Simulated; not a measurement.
# What r²SCAN and CCSD(T) cost for C3H3ClF2

C3H3ClF2 (SMILES FC(F)=CCCl) has 9 atoms, and is taken here as neutral and with spin multiplicity 1. A run at the CCSD(T)/def2-SVP level (103 basis functions) took 11 s, on 2 threads of an Arm Neoverse V2. Every run below took under a minute.

Neighbour distances: C–Cl 1.83 Å, C–F 1.31 to 1.32 Å, C–C 1.33 to 1.49 Å, C–H 1.09 to 1.10 Å. Single points, run with an electronic-structure code. Each run used 2 threads of an Arm Neoverse V2.

| Method | Basis | Energy (hartree) | Correlation energy (hartree) | Wall time | Notes |
| --- | --- | --- | --- | --- | --- |
| MP2 | def2-TZVPP (239 functions) | −775.00525 | −1.16463 | 5.1 s | 10 frozen orbitals |
| CCSD(T) | def2-SVP (103 functions) | −774.26182 | −0.96222 | 11 s | 10 frozen orbitals |

No cost ratio is given, since the runs differ in settings.

Another geometry was used too. Neighbour distances: C–Cl 1.80 Å, C–F 1.32 to 1.33 Å, C–C 1.32 to 1.49 Å, C–H 1.08 to 1.09 Å. Single point, computed with an electronic-structure code. Settings: def2-SVP (103 functions); no search from other starts. r²SCAN-D4 took 1.4 s on 2 threads of an Arm Neoverse V2. Result: energy −775.41290 hartree.

The CCSD(T)/def2-SVP run was launched with `dft run input.yaml --threads 2 --pin off --max-ram 4350MiB --events-out events.jsonl --progress --plain --runs-dir runs`.

Each time is the wall time of a single run on a host shared with other jobs, which makes it rough. The times of the program are those of a development build of December 2026. Unless noted, its times include a search for a lower state from other starts. The results hold for the settings shown, and need not be converged.
